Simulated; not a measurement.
The cost of calculations on C4H12Zr

C4H12Zr (SMILES [CH3][Zr]([CH3])([CH3])[CH3]) has 17 atoms, and is taken here as neutral and with spin multiplicity 1. A run at the CCSD(T)/def2-TZVPP level (348 basis functions) needed 8.5 s, on one NVIDIA H100 GPU and 2 threads of an AMD EPYC 7R13 (Zen 3). Every run below took under ten seconds.

Neighbour distances: Zr–C 2.22 Å, C–H 1.10 Å. Single points, computed with an electronic-structure code. Settings: core potential.

Method      Basis                       Energy (hartree)  Correlation energy (hartree)  HOMO–LUMO gap (eV)  Wall time  Hardware                                            Notes
LDA         def2-TZVPP (348 functions)  −205.08139        –                             4.23                1.7 s      1 × NVIDIA H100 + 2 threads, AMD EPYC 7R13 (Zen 3)
revPBE-D4   def2-TZVPP (348 functions)  −206.77847        –                             4.42                1.9 s      1 × NVIDIA H100 + 2 threads, AMD EPYC 7R13 (Zen 3)
B97M-V      def2-TZVPP (348 functions)  −206.77367        –                             5.04                3.0 s      1 × NVIDIA H100 + 2 threads, AMD EPYC 7R13 (Zen 3)
r²SCAN-D4   def2-TZVPP (348 functions)  −206.67777        –                             4.92                2.6 s      1 × NVIDIA H100 + 2 threads, AMD EPYC 7R13 (Zen 3)  also forces
HF          def2-SVP (147 functions)    −204.84035        –                             –                   0.96 s     2 threads, AMD EPYC 7R13 (Zen 3)
HSE06-D4    def2-TZVPP (348 functions)  −206.53119        –                             5.91                2.4 s      1 × NVIDIA H100 + 2 threads, AMD EPYC 7R13 (Zen 3)
PBE0-D4     def2-TZVPP (348 functions)  −206.54370        –                             6.69                1.9 s      1 × NVIDIA H100 + 2 threads, AMD EPYC 7R13 (Zen 3)
r²SCAN0-D4  def2-TZVPP (348 functions)  −206.62447        –                             7.05                2.1 s      1 × NVIDIA H100 + 2 threads, AMD EPYC 7R13 (Zen 3)
PBE-QIDH    def2-TZVPP (348 functions)  −206.45181        –                             –                   3.0 s      1 × NVIDIA H100 + 2 threads, AMD EPYC 7R13 (Zen 3)  4 frozen orbitals
MP2         def2-QZVPP (669 functions)  −206.22652        −1.18177                      –                   4.3 s      1 × NVIDIA H100 + 2 threads, AMD EPYC 7R13 (Zen 3)  4 frozen orbitals
RPA@PBE     def2-TZVPP (348 functions)  −206.77803        −1.80931                      –                   7.0 s      1 × NVIDIA H100 + 2 threads, AMD EPYC 7R13 (Zen 3)  4 frozen orbitals
CCSD(T)     def2-TZVPP (348 functions)  −206.22466        −1.19207                      –                   8.5 s      1 × NVIDIA H100 + 2 threads, AMD EPYC 7R13 (Zen 3)  4 frozen orbitals

No ratio to LDA/def2-TZVPP is drawn for the higher levels, because of different settings or a GPU on a shared host.

The CCSD(T)/def2-TZVPP run was launched with:
    dft run in.yaml --threads 2 --pin off --events-out ev --progress --plain --max-ram 22528MiB --backend cuda --devices 0, --max-vram 18GiB

Each time is the wall time of a single run on a shared host, where other jobs can slow it. Other jobs may have used the GPU too. The program was a development build of December 2026, and later builds may differ in speed. Unless noted, its times include a search for a lower state from other starts. The results hold for the settings shown, and need not be converged.
